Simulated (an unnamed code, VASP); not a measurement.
# Timings for Rb2SnF4: r²SCAN

The system is a crystal of composition Rb2SnF4. A relaxation of cell and atoms at the r²SCAN+rVV10 level (7 atoms, 8×8×8 k mesh) took 2.4 min in the unnamed code, on 4 threads of an Intel Xeon at 2.5 GHz (Skylake/Cascade Lake).

Starting cell: 7 atoms, space group I4/mmm, edges of 7.745 Å, angles of 144.8°, 144.8° and 50.6°, 21.91 Å³ per atom. Relaxation of cell and atoms, computed with the unnamed code. Settings: plane waves to 500 eV with PAW; an 8×8×8 k mesh; no spin polarisation. r²SCAN+rVV10 took 2.4 min on 4 threads of an Intel Xeon at 2.5 GHz (Skylake/Cascade Lake). Result: relaxed volume 21.62 Å³/atom, gap 2.34 eV.

The cell is the same as at the start above. Single point with forces and stress, run with VASP 6.6.1. Settings: plane waves to 600 eV with PAW (F, Rb_sv, Sn_d); a 6×6×6 k mesh; no spin polarisation. PBEsol result: gap 2.24 eV, pressure −0.1 GPa, largest force 0.005 eV/Å.

The r²SCAN+rVV10 run was launched with `dft run input.yaml --threads 4 --pin off --max-ram 4608MiB --backend cpu --events-out ev --progress --plain --runs-dir out`.

Each time is the wall time of a single run on a host shared with other jobs, which makes it rough. The times of the unnamed code are those of a development build of December 2026. Gaps are read on the k mesh, which can miss the band edges. The results hold for the settings shown, and need not be converged.
